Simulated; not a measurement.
# NbSn7O16 at 3 levels of theory: results, times and hardware

The system is a supercell of composition NbSn7O16 with a charge of −1 per cell. A run at the HSE06 level (24 atoms, 1×1×1 shifted k mesh) took 8.0 s, on 8 threads of an AMD EPYC 9R45 (Zen 5), building on an earlier run.

Cell: 24 atoms, edges of 6.827, 6.827 and 6.476 Å, angles of 90°, 12.58 Å³ per atom. Single points with forces, computed with an electronic-structure code. Settings: a 1×1×1 shifted k mesh; no spin polarisation.

| Method | Basis | Gap (eV) | Largest force (eV/Å) | Wall time | Hardware | Notes |
| --- | --- | --- | --- | --- | --- | --- |
| PBE | PAW (an earlier set), 550 eV | 0.22 | 0.016 | 1.1 s | 8 threads, AMD EPYC 9R45 (Zen 5) |  |
| r²SCAN | PAW (an earlier set), 500 eV | 0.23 | 0.346 | 1.6 s | 8 threads, AMD EPYC 9R45 (Zen 5) |  |
| HSE06 | PAW (an earlier set), 420 eV | 0.74 | 0.385 | 8.0 s | 8 threads, AMD EPYC 9R45 (Zen 5) | started from an earlier run; also populations and analysis of states |
| HSE06 | PAW (an earlier set), 420 eV | 0.74 | 0.385 | 12 s | 1 × NVIDIA H100 + 2 threads, AMD EPYC 7R13 (Zen 3) | started from an earlier run; also populations and analysis of states |

No ratio to PBE is drawn for r²SCAN, HSE06 (CPU) or HSE06 (GPU), since the runs differ in hardware or settings. At one k point in this cell, the results of HSE06 (CPU) and HSE06 (GPU) may be off.

The HSE06 (CPU) run was launched with `dft run input.yaml --threads 8 --pin off --max-ram 19783MiB --backend cpu --events-out ev --progress --plain --runs-dir out`.

Times are wall-clock times, each measured once on a host shared with other jobs, which makes it rough. Other jobs may have used the GPU too. The times of the program are those of a development build of December 2026. Gaps lie between the cell's highest filled and lowest empty level on the k mesh. The 1×1×1 mesh is coarse, and a denser one would cost more. The results hold for the settings shown, and need not be converged.
